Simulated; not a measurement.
The cost of calculations on SiN2H4S

SiN2H4S has 8 atoms, and is taken here as neutral and with spin multiplicity 1. A run at the CCSD(T)/def2-TZVPP level (202 basis functions) finished in 34 s, on 4 threads of an Arm Neoverse V1. Every run below took under a minute.

Neighbour distances: Si–S 1.94 Å, Si–N 1.68 Å, N–H 1.01 Å. The geometry need not be a minimum. Single points, computed with an electronic-structure code. Hardware for each run: 4 threads of an Arm Neoverse V1.

Method     Basis                       Energy (hartree)  Correlation energy (hartree)  HOMO–LUMO gap (eV)  Wall time  Notes
BLYP-D4    def2-TZVPP (202 functions)  −799.74777        –                             –                   1.2 s
PBE-D4     def2-TZVPP (202 functions)  −799.32590        –                             –                   1.2 s
B97M-V     def2-TZVPP (202 functions)  −799.58146        –                             –                   5.0 s
r²SCAN-D4  def2-TZVPP (202 functions)  −799.66266        –                             –                   2.7 s
B3LYP-D4   def2-TZVPP (202 functions)  −799.82282        –                             –                   1.6 s
PBE0-D4    def2-TZVPP (202 functions)  −799.39077        –                             6.58                1.8 s
ωB97M-V    def2-TZVPP (202 functions)  −799.69314        –                             –                   5.5 s
PBE-QIDH   def2-TZVPP (202 functions)  −799.20053        –                             –                   3.2 s      12 frozen orbitals
MP2        def2-QZVPP (374 functions)  −798.65948        −0.75916                      –                   9.5 s      12 frozen orbitals
RPA@PBE    def2-TZVPP (202 functions)  −798.96601        −1.13865                      –                   3.0 s      12 frozen orbitals
CCSD(T)    def2-TZVPP (202 functions)  −798.64104        −0.76668                      –                   34 s       12 frozen orbitals

At the same numerical settings on the same kind of machine, PBE-QIDH/def2-TZVPP took about 2.6 times as long as PBE-D4/def2-TZVPP, RPA@PBE/def2-TZVPP about 2.4 times and CCSD(T)/def2-TZVPP about 27 times. No ratio to PBE-D4/def2-TZVPP is drawn for MP2/def2-QZVPP, since the runs differ in settings.

The CCSD(T)/def2-TZVPP run was launched with:
    dft run in.yaml --threads 4 --pin off --events-out ev --progress --plain --max-ram 9574MiB

Each time is the wall time of a single run on a shared host, where other jobs can slow it. The program was a development build of December 2026, and later builds may differ in speed. Unless noted, its times include a search for a lower state from other starts. Results belong to these settings; their convergence is not shown here.
